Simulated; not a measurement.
# Timings for C18H19NOS: PBE, PBE-QIDH and more

C18H19NOS has 40 atoms, and is taken here with a charge of −1 and with spin multiplicity 2. A run at the PBE-QIDH/def2-TZVP level (771 basis functions) needed 16 s, on one NVIDIA H100 GPU and 2 threads of an AMD EPYC 7R13 (Zen 3), building on an earlier run. Every run below took under a minute.

Neighbour distances include: C–S 1.81 to 1.83 Å, C–O 1.22 Å, C–N 1.39 to 1.45 Å, C–C 1.40 to 1.53 Å. Single points, computed with an electronic-structure code. Settings: def2-TZVP (771 functions); unrestricted; no search from other starts; density fitting. Each one ran with one NVIDIA H100 GPU and 2 threads of an AMD EPYC 7R13 (Zen 3).
- PBE-D4 (started from an earlier run): 11 s; energy −1224.71551 hartree
- PBE0-D4: 16 s; energy −1224.79548 hartree
- PBE-QIDH (25 frozen orbitals; started from an earlier run): 16 s; energy −1224.49858 hartree

No ratio to PBE-D4 is drawn for PBE0-D4 or PBE-QIDH, because of different settings or a start from an earlier run. The highest filled level lies above zero in at least one run, where the extra charge is then held only by the finite basis.

The PBE-QIDH run was launched with `dft run in.yaml --threads 2 --pin off --events-out ev --progress --plain --max-ram 20480MiB --backend cuda --devices 0, --max-vram 18GiB`.

Each time is the wall time of a single run on a shared host, where other jobs can slow it. Other jobs may have used the GPU too. The times of the program are those of a development build of December 2026. The results hold for the settings shown, and need not be converged.
